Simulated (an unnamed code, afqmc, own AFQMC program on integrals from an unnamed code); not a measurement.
# CH3AlF at 13 levels of theory: results, times and hardware

CH3AlF has 6 atoms, and is taken here as neutral and with spin multiplicity 2. A run at the AFQMC/CISD/def2-TZVP level (117 basis functions) finished in afqmc, on one NVIDIA H100 GPU and 2 threads of an AMD EPYC 7R13 (Zen 3), building on an earlier run.

Neighbour distances: Al–F 1.68 Å, Al–C 1.97 Å, C–H 1.10 Å. Single points, run with the unnamed code. Settings: def2-SVP (61 functions); unrestricted. Hardware for each run: 1 thread of an Arm Neoverse V1.

| Method | Energy (hartree) | Correlation energy (hartree) | Wall time | Notes |
| --- | --- | --- | --- | --- |
| PBE | −381.73988 | – | 1.8 s |  |
| SVWN5 | −379.96007 | – | 0.91 s |  |
| r²SCAN | −381.93798 | – | 4.8 s |  |
| HF | −380.83075 | – | 0.50 s |  |
| B3LYP | −382.05445 | – | 2.9 s |  |
| PBE0-D4 | −381.77443 | – | 2.2 s |  |
| ωB97M-V | −381.95836 | – | 10 s |  |
| B2PLYP | −381.78957 | – | 2.7 s | 7 frozen orbitals |
| MP2 | −381.20951 | −0.37876 | 1.1 s | 7 frozen orbitals |
| RPA@PBE | −381.41933 | −0.61665 | 3.0 s | 7 frozen orbitals |
| CCSD(T) | −381.24152 | −0.41077 | 3.9 s | 7 frozen orbitals |

No ratio to PBE is drawn for the higher levels, because of different settings or searches for a lower state. MP2 gives 92 % of the correlation energy of CCSD(T).

Neighbour distances: Al–F 1.68 Å, Al–C 1.97 Å, C–H 1.10 Å. Single point, run with afqmc (an in-house AFQMC program). Settings: def2-TZVP (117 functions); unrestricted; 17 correlated electrons; integrals made beforehand. AFQMC/CISD (phaseless, with the CISD trial state; statistical error 0.27 millihartree) result: energy −381.60784 hartree.

Neighbour distances at the start: Al–F 1.77 Å, Al–C 1.93 Å, C–H 1.12 to 1.16 Å. Geometry optimisation, run with the unnamed code. Settings: def2-SVP (61 functions); unrestricted. PBE0 took 6.0 s on one NVIDIA H100 GPU and 1 thread of an AMD EPYC 7R13 (Zen 3). Result: energy −381.77197 hartree, dipole 1.84 D.

The AFQMC/CISD/def2-TZVP run was launched with `afqmc ham --method phaseless --trial cisd --walkers 1100 --populations 20 --least-time 60 --time-step 0.005 --steps-per-block 50 --equilibration-blocks 28 --max-blocks 4000 --target-error 0.00024 --factor-cut 1e-05 --start spin_pure --seed 2669 --release-times 0.24,0.51,0.99,1.5 --release-step 0.03 --release-every 4 --taylor-order 6`.

Times are wall-clock times, each measured once on a host shared with other jobs, which makes it rough. Other jobs may have used the GPU too. The times of the unnamed code are those of a development build of December 2026. Unless noted, its times include a search for a lower state from other starts. The results hold for the settings shown, and need not be converged.
